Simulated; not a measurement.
# What r²SCAN and PBE0 cost for AgPF4

AgPF4 has 6 atoms, and is taken here as neutral and with spin multiplicity 3, which need not be its ground state. A run at the PBE0/def2-TZVPD level (243 basis functions) took 16 s, on 2 threads of an Arm Neoverse V2. Every run below took under a minute.

Neighbour distances: Ag–P 2.38 Å, P–F 1.59 to 1.65 Å. Single point, run with an electronic-structure code. Settings: def2-TZVPD (243 functions); unrestricted; core potential. PBE0 took 16 s on 2 threads of an Arm Neoverse V2. Result: energy −887.44178 hartree.

Another geometry was used too. Neighbour distances: Ag–P 2.39 Å, P–F 1.58 to 1.71 Å. Single point, run with an electronic-structure code. Settings: def2-SVP (105 functions); unrestricted; no search from other starts; core potential. r²SCAN-D4 took 5.4 s on 2 threads of an Arm Neoverse V2. Result: energy −887.12143 hartree.

The PBE0/def2-TZVPD run was launched with `dft run input.yaml --threads 2 --pin off --max-ram 5220MiB --events-out events.jsonl --progress --plain --runs-dir runs`.

Each time is the wall time of a single run on a shared host, where other jobs can slow it. The times of the program are those of a development build of December 2026. Unless noted, its times include a search for a lower state from other starts. Results belong to these settings; their convergence is not shown here.
